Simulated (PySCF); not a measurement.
# Timings for C4H6: CAM-B3LYP and PBE0

C4H6 (SMILES C#C.C=C) has 10 atoms, and is taken here as neutral and with spin multiplicity 1. An NMR calculation at the PBE0/pcSseg-2 level (228 basis functions) finished in 21 s in PySCF, on 1 thread of an Intel Xeon Platinum 8488C (Sapphire Rapids).

Neighbour distances: C–C 1.20 to 1.32 Å, C–H 1.06 to 1.08 Å. No bond of normal length joins C2H2 and C2H4, which come within 2.87 Å. NMR calculation with field gradients, computed with PySCF 2.14.0 (with in-house routines). Settings: pcSseg-2 (228 functions); density fitting. PBE0 took 21 s on 1 thread of an Intel Xeon Platinum 8488C (Sapphire Rapids). Result: mean C shielding 78.6 ppm, mean H shielding 27.07 ppm, HOMO–LUMO gap 7.90 eV.

Another geometry was used too. Neighbour distances: C–C 1.21 to 1.33 Å, C–H 1.07 to 1.09 Å. No bond of normal length joins C2H2 and C2H4, which come within 2.65 Å. TDDFT calculation with polarisability, computed with PySCF 2.14.0 (with in-house routines). Settings: def2-SVPD (128 functions); density fitting. CAM-B3LYP (6 singlets and 2 triplets) took 11 s on 1 thread of an Arm Neoverse V1. Result: lowest singlet excitation 6.53 eV, HOMO–LUMO gap 10.36 eV.

Times are wall-clock times, each measured once on a host shared with other jobs, which makes it rough. Results belong to these settings; their convergence is not shown here.
